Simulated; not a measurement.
How long does HSE06 take for Cd15ZnGe16P32?

The system is a periodic cell of composition Cd15ZnGe16P32. A run at the HSE06 level (64 atoms, 1×1×1 k mesh) took 23 s, on one NVIDIA GB200 GPU and 8 threads of an Arm Neoverse V2.

Cell: 64 atoms, edges of 11.388, 11.388 and 10.838 Å, angles of 90°, 21.96 Å³ per atom. Single point with forces, populations and analysis of states, computed with an electronic-structure code. Settings: plane waves to 420 eV with PAW; a 1×1×1 k mesh; no spin polarisation. HSE06 took 23 s on one NVIDIA GB200 GPU and 8 threads of an Arm Neoverse V2. Result: gap 1.80 eV, largest force 0.509 eV/Å.

The forces show that the atoms are well away from equilibrium.

Starting cell: 64 atoms, space group P1, edges of 11.392, 11.392 and 10.830 Å, angles of 90°, 21.96 Å³ per atom. Relaxation of the atoms and part of the cell, run with an electronic-structure code. Further output: populations. Settings: plane waves to 420 eV with PAW; a 1×1×1 shifted k mesh; no spin polarisation; symmetry off. PBEsol took 6.2 s on one NVIDIA GB200 GPU and 8 threads of an Arm Neoverse V2. Result: relaxed volume 21.96 Å³/atom, gap 1.43 eV.

The HSE06 run was launched with:
    dft run in.yaml --threads 8 --pin off --max-ram 118750MiB --runs-dir r --events-out ev --progress --plain --backend cuda --devices 0, --max-vram 170GiB

Times are wall-clock times, each measured once on a shared host, where other jobs can slow it. Other jobs may have used the GPU too. The times of the program are those of a development build of December 2026. Gaps are read on the k mesh, which can miss the band edges. Results belong to these settings; their convergence is not shown here.
